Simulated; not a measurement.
# SiAsNH8O: results and run times by method

SiAsNH8O has 12 atoms, and is taken here as neutral and with spin multiplicity 1. A run at the CCSD(T)/def2-TZVPP level (264 basis functions) needed 2.6 min, on 8 threads of an Arm Neoverse V2.

Neighbour distances include: Si–O 1.63 Å, Si–N 1.87 Å, As–H 1.52 to 1.53 Å, Si–H 1.47 to 1.49 Å. No bond of normal length joins SiNH6O and AsH2, which come within 2.30 Å. The geometry comes from a search for a transition state. Single points, run with an electronic-structure code. Each run used 8 threads of an Arm Neoverse V2.

| Method | Basis | Energy (hartree) | Correlation energy (hartree) | HOMO–LUMO gap (eV) | Wall time | Notes |
| --- | --- | --- | --- | --- | --- | --- |
| BLYP-D4 | def2-TZVPP (264 functions) | −2660.25463 | – | – | 1.6 s |  |
| PBE-D4 | def2-TZVPP (264 functions) | −2659.60196 | – | – | 1.4 s |  |
| B97M-V | def2-TZVPP (264 functions) | −2659.71213 | – | – | 6.5 s |  |
| r²SCAN-D4 | def2-TZVPP (264 functions) | −2660.13413 | – | – | 2.9 s |  |
| HF | STO-3G (45 functions) | −2627.00666 | – | – | 0.15 s |  |
| B3LYP-D4 | def2-TZVPP (264 functions) | −2660.32276 | – | – | 2.0 s |  |
| PBE0-D4 | def2-TZVPP (264 functions) | −2659.70078 | – | 4.42 | 2.3 s |  |
| ωB97M-V | def2-TZVPP (264 functions) | −2660.02410 | – | – | 6.0 s |  |
| PBE-QIDH | def2-TZVPP (264 functions) | −2659.27021 | – | – | 4.1 s | 16 frozen orbitals |
| MP2 | def2-QZVPP (513 functions) | −2658.45925 | −1.22672 | – | 18 s | 16 frozen orbitals |
| RPA@PBE | def2-TZVPP (264 functions) | −2658.55945 | −1.45575 | – | 3.9 s | 16 frozen orbitals |
| CCSD(T) | def2-TZVPP (264 functions) | −2658.13797 | −0.96748 | – | 2.6 min | 16 frozen orbitals |

On like hardware and at like settings, PBE-QIDH/def2-TZVPP took about 2.8 times as long as PBE-D4/def2-TZVPP, RPA@PBE/def2-TZVPP about 2.7 times and CCSD(T)/def2-TZVPP about 110 times. No ratio to PBE-D4/def2-TZVPP is drawn for MP2/def2-QZVPP, since the runs differ in settings.

The CCSD(T)/def2-TZVPP run was launched with `dft run in.yaml --threads 8 --pin off --events-out ev --progress --plain --max-ram 19148MiB`.

Times are wall-clock times, each measured once on a shared host, where other jobs can slow it. The times of the program are those of a development build of December 2026. Unless noted, its times include a search for a lower state from other starts. Results belong to these settings; their convergence is not shown here.
